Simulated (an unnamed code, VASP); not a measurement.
# The cost of calculations on Mg4Se3S

The system is a crystal of composition Mg4Se3S. A relaxation of cell and atoms at the r²SCAN+rVV10 level (8 atoms, 6×6×2 k mesh) needed 89 min in VASP, with 1 MPI rank on an Intel Xeon.

Starting cell: 8 atoms, space group Pmm2, edges of 3.684, 3.731 and 13.048 Å, angles of 90°, 22.42 Å³ per atom. Relaxation of cell and atoms, computed with VASP 6.6.1. Settings: plane waves to 660 eV with PAW (Mg, S, Se); a 6×6×2 k mesh; no spin polarisation. r²SCAN+rVV10 took 89 min with 1 MPI rank on an Intel Xeon. Result: relaxed volume 22.35 Å³/atom, gap 2.74 eV.

The time of r²SCAN+rVV10 includes a first relaxation with PBE, which took 44 min.

Starting cell: 8 atoms, space group P1, edges of 3.683, 3.700 and 12.958 Å, angles of 90.8°, 89.5° and 87.7°, 22.05 Å³ per atom. Relaxation of cell and atoms, run with the unnamed code. Further output: fields on a grid. Settings: plane waves to 420 eV with PAW; a 6×6×2 k mesh; no spin polarisation; PBEsol on 4 threads of an Arm Neoverse V1. Result: relaxed volume 19.54 Å³/atom, gap 1.93 eV.

Each step of the r²SCAN+rVV10 run was launched with `mpirun -np 1 vasp_std > vasp.out`.

Times are wall-clock times, each measured once on a shared host, where other jobs can slow it. The unnamed code was a development build of December 2026. Gaps are read on the k mesh, which can miss the band edges. Results belong to these settings; their convergence is not shown here.
